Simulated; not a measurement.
# The cost of calculations on BAs2

BAs2 has 3 atoms, and is taken here with a charge of +1 and with spin multiplicity 3, which need not be its ground state. A run at the PBE0-D4/def2-TZVP level (127 basis functions) needed 11 s, on 4 threads of an Arm Neoverse V1.

Neighbour distances: As–As 2.92 Å, B–As 1.85 Å. Single points, computed with an electronic-structure code. Settings: def2-TZVP (127 functions); unrestricted; no search from other starts. Each one ran with 4 threads of an Arm Neoverse V1.

| Method | Energy (hartree) | Wall time | Notes |
| --- | --- | --- | --- |
| PBE-D4 | −4495.49399 | 2.0 s | started from an earlier run |
| r²SCAN-D4 | −4496.16001 | 6.0 s | started from an earlier run |
| PBE0-D4 | −4495.61820 | 11 s |  |

No ratio to PBE-D4 is drawn for r²SCAN-D4 or PBE0-D4, because of different settings or a start from an earlier run.

The PBE0-D4 run was launched with `dft run in.yaml --threads 4 --pin off --events-out ev --progress --plain --max-ram 3916MiB`.

Each time is the wall time of a single run on a host shared with other jobs, which makes it rough. The times of the program are those of a development build of December 2026. The results hold for the settings shown, and need not be converged.
